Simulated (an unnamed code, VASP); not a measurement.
# Timings for CsSnI3: PBE, G₀W₀@PBE and more

The system is a crystal of composition CsSnI3. A run at the G₀W₀@PBE level (5 atoms, 2×2×2 k mesh) needed 11 s in the unnamed code, on one NVIDIA H100 GPU and 2 threads of an AMD EPYC 7R13 (Zen 3).

Cell: 5 atoms, space group Pm-3m, edges of 6.206 Å, angles of 90°, 47.80 Å³ per atom. Single points, run with the unnamed code. Settings: no spin polarisation.

| Method | Basis | k mesh | Gap (eV) | Pressure (GPa) | Wall time | Hardware | Notes |
| --- | --- | --- | --- | --- | --- | --- | --- |
| PBE | PAW, 420 eV | 4×4×4 | 0.31 | 0.8 | 8.3 s | 2 threads, AMD EPYC 7R13 (Zen 3) | also forces, stress, bands on a path and fields on a grid |
| r²SCAN | PAW, 500 eV | 4×4×4 | 0.42 | 0.3 | 7.5 s | 2 threads, AMD EPYC 7R13 (Zen 3) | also forces, stress and bands on a path |
| HSE06 | PAW, 420 eV | 4×4×4 | 0.64 | 0.5 | 58 s | 1 × NVIDIA H100 + 2 threads, AMD EPYC 7R13 (Zen 3) | also forces, stress, bands on a path and fields on a grid |
| PBE0 | PAW, 420 eV | 4×4×4 | 1.21 | 0.5 | 56 s | 1 × NVIDIA H100 + 2 threads, AMD EPYC 7R13 (Zen 3) | also forces, stress and bands on a path |
| G₀W₀@HSE06 | PAW, 420 eV | 2×2×2 | 0.98 | – | 30 s | 1 × NVIDIA H100 + 2 threads, AMD EPYC 7R13 (Zen 3) | 542 empty bands; screening to 100 eV; contour deformation |
| G₀W₀@PBE | PAW, 420 eV | 2×2×2 | 0.85 | – | 11 s | 1 × NVIDIA H100 + 2 threads, AMD EPYC 7R13 (Zen 3) | 1202 empty bands; screening to 170 eV; contour deformation |

No ratio to PBE is drawn for the higher levels, since the runs differ in hardware or settings. The gap is 0.33 eV wider with HSE06 than with PBE. The 0.98 eV of G₀W₀@HSE06 is a quasiparticle gap; its starting point has 0.77 eV.

The starting cell is the same as above. Relaxations of cell and atoms, run with VASP 6.6.1. Settings: plane waves to 600 eV with PAW (Cs_sv, I, Sn_d); no spin polarisation.

| Method | k mesh | Relaxed volume (Å³/atom) | Gap (eV) | Hardware |
| --- | --- | --- | --- | --- |
| PBE | 5×5×5 | 49.35 | 1.78 | 1 MPI rank, Intel Xeon 6975P-C (Granite Rapids) |
| r²SCAN | 4×4×4 | 48.67 | 0.51 | 2 MPI ranks, Intel Xeon 6975P-C (Granite Rapids) |

Another cell: 5 atoms, space group Pm-3m, edges of 6.241 Å, angles of 90°, 48.63 Å³ per atom. Single points with forces, stress and bands on a path, computed with the unnamed code.

| Method | Basis | k mesh | Gap (eV) | Pressure (GPa) | Wall time | Hardware | Notes |
| --- | --- | --- | --- | --- | --- | --- | --- |
| PBE | PAW, 420 eV | 4×4×4 | 0.38 | 0.5 | 4.2 s | 2 threads, AMD EPYC 7R13 (Zen 3) | no spin polarisation |
| r²SCAN+SOC | fully relativistic PAW, 500 eV | 4×4×4 | 0.11 | 0.0 | 12 s | 1 × NVIDIA H100 + 2 threads, AMD EPYC 7R13 (Zen 3) | noncollinear spin |
| HF | PAW, 420 eV | 2×2×2 | 5.68 | 3.8 | 43 s | 1 × NVIDIA H100 + 2 threads, AMD EPYC 7R13 (Zen 3) | no spin polarisation |

No ratio to PBE is drawn for r²SCAN+SOC, since the runs differ in hardware and settings.

The r²SCAN (VASP) run was launched with `mpirun -np 2 vasp_std > vasp.out`.

Each time is the wall time of a single run on a shared host, where other jobs can slow it. Other jobs may have used the GPU too. The unnamed code was a development build of December 2026, and later builds may differ in speed. With spin, its times can include a search for a lower state. Gaps are read on the k mesh, which can miss the band edges. The results hold for the settings shown, and need not be converged.
